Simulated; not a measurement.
# C3BN3 at 3 levels of theory: results, times and hardware

C3BN3 has 7 atoms, and is taken here with a charge of +1 and with spin multiplicity 2. A run at the B3LYP-D4/def2-TZVP level (217 basis functions) needed 17 s, on 2 threads of an AMD EPYC 7R13 (Zen 3), building on an earlier run. Every run below took under a minute.

Neighbour distances: C–N 1.16 Å, B–C 1.53 Å. Single points, run with an electronic-structure code. Settings: def2-TZVP (217 functions); unrestricted; no search from other starts. Hardware for each run: 2 threads of an AMD EPYC 7R13 (Zen 3).

| Method | Energy (hartree) | Wall time | Notes |
| --- | --- | --- | --- |
| PBE-D4 | −302.67395 | 18 s | started from an earlier run |
| B3LYP-D4 | −303.03146 | 17 s | started from an earlier run |
| PBE0-D4 | −302.64497 | 21 s |  |

No ratio to PBE-D4 is drawn for B3LYP-D4 or PBE0-D4, because of different settings or a start from an earlier run.

The B3LYP-D4 run was launched with `dft run in.yaml --threads 2 --pin off --events-out ev --progress --plain --max-ram 32768MiB --backend cpu`.

Times are wall-clock times, each measured once on a host shared with other jobs, which makes it rough. The times of the program are those of a development build of December 2026. Results belong to these settings; their convergence is not shown here.
